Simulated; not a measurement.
# How long does MP2 take for Ge17H24?

Ge17H24 has 41 atoms, and is taken here as neutral and with spin multiplicity 1. A run at the MP2/def2-TZVP level (960 basis functions) needed 13 s, on one NVIDIA H100 GPU and 11 threads of an AMD EPYC 7R13 (Zen 3), building on an earlier run.

Neighbour distances: Ge–Ge 2.43 to 2.44 Å, Ge–H 1.54 to 1.55 Å. Single points, run with an electronic-structure code. Settings: no search from other starts. Hardware for each run: one NVIDIA H100 GPU and 11 threads of an AMD EPYC 7R13 (Zen 3).

| Method | Basis | Energy (hartree) | Correlation energy (hartree) | HOMO–LUMO gap (eV) | Dipole (D) | Wall time | Notes |
| --- | --- | --- | --- | --- | --- | --- | --- |
| PBE-D4 | def2-SVP (664 functions) | −35314.13184 | – | 4.23 | – | 3.1 s | density fitting; started from an earlier run |
| r²SCAN-D4 | def2-TZVP (960 functions) | −35323.78717 | – | 4.54 | – | 5.5 s | density fitting; started from an earlier run |
| HF | 6-31G (507 functions) | −35289.63122 | – | 10.61 | – | 2.7 s | density fitting |
| B3LYP-D4 | 6-31G (507 functions) | −35318.75215 | – | 5.54 | – | 3.3 s | density fitting |
| PBE0-D4 | def2-SVP (664 functions) | −35315.09803 | – | 5.83 | – | 4.8 s | density fitting; started from an earlier run |
| ωB97M-V | def2-TZVP (960 functions) | −35321.87170 | – | 9.07 | 0.09 | 19 s | density fitting; started from an earlier run; also forces |
| MP2 | def2-TZVP (960 functions) | −35299.84942 | −4.32080 | – | – | 13 s | 153 frozen orbitals; started from an earlier run |

No ratio to PBE-D4/def2-SVP is drawn for the higher levels, because of different settings or a start from an earlier run.

The MP2/def2-TZVP run was launched with `dft run in.yaml --threads 11 --pin off --events-out ev --progress --plain --max-ram 166912MiB --backend cuda --devices 0, --max-vram 75GiB`.

Times are wall-clock times, each measured once on a shared host, where other jobs can slow it. The program was a development build of December 2026, and later builds may differ in speed. The results hold for the settings shown, and need not be converged.
